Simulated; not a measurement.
# The cost of calculations on C8H7B

C8H7B (SMILES C#CC1=CC=CB1C=C) has 16 atoms, and is taken here as neutral and with spin multiplicity 1. A run at the CCSD(T)/def2-SVP level (161 basis functions) finished in 2.8 min, on 2 threads of an Intel Xeon at 2.5 GHz (Skylake/Cascade Lake). Every run below took under five minutes.

Neighbour distances: C–C 1.22 to 1.49 Å, B–C 1.54 to 1.62 Å, C–H 1.07 to 1.10 Å. Single points, computed with an electronic-structure code. Each run used 2 threads of an Intel Xeon at 2.5 GHz (Skylake/Cascade Lake).
- MP2 (def2-TZVPP, 377 functions; 9 frozen orbitals): 71 s; energy −333.02750 hartree, correlation energy −1.32804 hartree
- CCSD(T) (def2-SVP, 161 functions; 9 frozen orbitals): 2.8 min; energy −332.55280 hartree, correlation energy −1.21538 hartree

No cost ratio is given, since the runs differ in settings.

Another geometry was used too. Neighbour distances: C–C 1.20 to 1.47 Å, B–C 1.54 to 1.60 Å, C–H 1.05 to 1.09 Å. Single point, run with an electronic-structure code. Settings: def2-SVP (161 functions); no search from other starts. r²SCAN-D4 took 7.8 s on 2 threads of an Intel Xeon at 2.5 GHz (Skylake/Cascade Lake). Result: energy −333.32780 hartree, HOMO–LUMO gap 1.52 eV.

The CCSD(T)/def2-SVP run was launched with `dft run input.yaml --threads 2 --pin off --max-ram 5220MiB --events-out events.jsonl --progress --plain --runs-dir runs`.

Each time is the wall time of a single run on a host shared with other jobs, which makes it rough. The program was a development build of December 2026, and later builds may differ in speed. Unless noted, its times include a search for a lower state from other starts. Results belong to these settings; their convergence is not shown here.
